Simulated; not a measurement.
Al9N9 at 3 levels of theory: results, times and hardware

Al9N9 has 18 atoms, and is taken here with a charge of +1 and with spin multiplicity 2. A run at the MP2/def2-SVPD level (396 basis functions) finished in 24 s, on one NVIDIA H100 GPU and 2 threads of an AMD EPYC 7R13 (Zen 3).

Neighbour distances: Al–Al 2.42 to 2.99 Å, Al–N 1.73 to 1.96 Å. Single points, computed with an electronic-structure code. Settings: unrestricted; no search from other starts. Each run used one NVIDIA H100 GPU and 2 threads of an AMD EPYC 7R13 (Zen 3).

Method   Basis                      Energy (hartree)  Correlation energy (hartree)  Wall time  Notes
PBE-D4   def2-TZVP (612 functions)  −2673.51321       –                             19 s       density fitting; started from an earlier run
PBE0-D4  def2-TZVP (612 functions)  −2673.66165       –                             21 s       density fitting
MP2      def2-SVPD (396 functions)  −2668.56809       −2.06161                      24 s       54 frozen orbitals

No ratio to PBE-D4/def2-TZVP is drawn for PBE0-D4/def2-TZVP or MP2/def2-SVPD, since the runs differ in settings.

The MP2/def2-SVPD run was launched with:
    dft run in.yaml --threads 2 --pin off --events-out ev --progress --plain --max-ram 32768MiB --backend cuda --devices 0, --max-vram 18GiB

Times are wall-clock times, each measured once on a shared host, where other jobs can slow it. Other jobs may have used the GPU too. The program was a development build of December 2026, and later builds may differ in speed. The results hold for the settings shown, and need not be converged.
